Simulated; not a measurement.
# InSiN2H7O: results and run times by method

InSiN2H7O has 12 atoms, and is taken here as neutral and with spin multiplicity 1. A run at the CCSD(T)/def2-SVP level (121 basis functions) took 13 s, on 2 threads of an Intel Xeon 6975P-C (Granite Rapids).

Neighbour distances include: In–Si 2.94 Å, In–O 2.10 Å, In–N 2.03 to 2.46 Å, Si–O 1.62 Å. Single points, computed with an electronic-structure code. Settings: core potential. Hardware for each run: 2 threads of an Intel Xeon 6975P-C (Granite Rapids).
- MP2 (def2-TZVPP, 283 functions; 12 frozen orbitals): 6.9 s; energy −667.27197 hartree, correlation energy −1.09212 hartree
- CCSD(T) (def2-SVP, 121 functions; 12 frozen orbitals): 13 s; energy −666.62106 hartree, correlation energy −0.79440 hartree

No ratio is drawn from the two times, since the runs differ in settings.

Another geometry was used too. Neighbour distances include: In–Si 2.91 Å, In–O 2.16 Å, In–N 2.05 to 2.35 Å, Si–O 1.57 Å. Single point, computed with an electronic-structure code. Settings: def2-SVP (121 functions); no search from other starts; core potential. r²SCAN-D4 took 1.4 s on 2 threads of an Intel Xeon 6975P-C (Granite Rapids). Result: energy −668.35005 hartree, HOMO–LUMO gap 4.96 eV.

The CCSD(T)/def2-SVP run was launched with `dft run input.yaml --threads 2 --pin off --max-ram 5220MiB --events-out events.jsonl --progress --plain --runs-dir runs`.

Each time is the wall time of a single run on a shared host, where other jobs can slow it. The times of the program are those of a development build of December 2026. Unless noted, its times include a search for a lower state from other starts. The results hold for the settings shown, and need not be converged.
